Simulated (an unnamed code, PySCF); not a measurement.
# C8H4O3 at 2 levels of theory: results, times and hardware

C8H4O3 (SMILES O=C1OC(=O)C2=CC=C[CH+][C]12) has 15 atoms, and is taken here with a charge of +1 and with spin multiplicity 2. A run at the HSE06-D4/def2-mTZVP level (236 basis functions) took 5.2 min in the unnamed code, on 2 threads of an AMD EPYC 7R13 (Zen 3).

Neighbour distances: C–O 1.18 to 1.37 Å, C–C 1.36 to 1.50 Å, C–H 1.09 to 1.10 Å. Single point, computed with PySCF 2.14.0 (with in-house routines). Settings: ma-def2-SVP (218 functions); unrestricted; density fitting; ωB97X-D3(BJ). Result: energy −532.37348 hartree.

Another geometry was used too. Neighbour distances: C–O 1.19 to 1.38 Å, C–C 1.38 to 1.48 Å, C–H 1.08 Å. Single point, run with the unnamed code. Settings: def2-mTZVP (236 functions); unrestricted. HSE06-D4 took 5.2 min on 2 threads of an AMD EPYC 7R13 (Zen 3). Result: energy −532.14420 hartree.

The HSE06-D4/def2-mTZVP run was launched with `dft run in.yaml --threads 2 --pin off --events-out ev --progress --plain --max-ram 32768MiB --backend cpu`.

Each time is the wall time of a single run on a shared host, where other jobs can slow it. The unnamed code was a development build of December 2026, and later builds may differ in speed. Unless noted, its times include a search for a lower state from other starts. The results hold for the settings shown, and need not be converged.
